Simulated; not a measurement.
AlSiH4F at 11 levels of theory: results, times and hardware

AlSiH4F (SMILES F[SiH2][AlH2]) has 7 atoms, and is taken here as neutral and with spin multiplicity 1. A run at the CCSD(T)/def2-TZVPP level (171 basis functions) needed 20 s, on 2 threads of an Arm Neoverse V1. Every run below took under a minute.

Neighbour distances: Al–Si 2.47 Å, Si–F 1.61 Å, Si–H 1.49 Å, Al–H 1.59 Å. Single points, computed with an electronic-structure code. Each run used 2 threads of an Arm Neoverse V1.

Method      Basis                       Energy (hartree)  Correlation energy (hartree)  HOMO–LUMO gap (eV)  Dipole (D)  Wall time  Notes
LDA         def2-TZVPP (171 functions)  −631.36708        –                             3.35                –           0.95 s
BLYP-D4     def2-TZVPP (171 functions)  −634.25614        –                             3.50                –           1.6 s
B97M-V      def2-TZVPP (171 functions)  −634.09575        –                             3.85                –           6.5 s
r²SCAN-D4   def2-TZVPP (171 functions)  −634.16113        –                             4.01                1.25        3.7 s      also forces
HSE06-D4    def2-TZVPP (171 functions)  −633.90779        –                             4.62                –           2.2 s
PBE0-D4     def2-TZVPP (171 functions)  −633.92525        –                             5.38                –           1.9 s
r²SCAN0-D4  def2-TZVPP (171 functions)  −634.14054        –                             5.69                –           3.7 s
B2PLYP      def2-TZVPP (171 functions)  −633.96661        –                             –                   –           3.6 s      11 frozen orbitals
MP2         def2-QZVPP (317 functions)  −633.23460        −0.49306                      –                   –           10 s       11 frozen orbitals
RPA@PBE     def2-TZVPP (171 functions)  −633.47244        −0.79807                      –                   –           3.1 s      11 frozen orbitals
CCSD(T)     def2-TZVPP (171 functions)  −633.22404        −0.50390                      –                   –           20 s       11 frozen orbitals

With matching settings and hardware, B2PLYP/def2-TZVPP took about 2.2 times as long as BLYP-D4/def2-TZVPP, RPA@PBE/def2-TZVPP about 1.9 times and CCSD(T)/def2-TZVPP about 13 times. No ratio to BLYP-D4/def2-TZVPP is drawn for r²SCAN-D4/def2-TZVPP or MP2/def2-QZVPP, since the runs differ in settings.

The CCSD(T)/def2-TZVPP run was launched with:
    dft run in.yaml --threads 2 --pin off --events-out ev --progress --plain --max-ram 4352MiB

Each time is the wall time of a single run on a shared host, where other jobs can slow it. The times of the program are those of a development build of December 2026. Unless noted, its times include a search for a lower state from other starts. The results hold for the settings shown, and need not be converged.
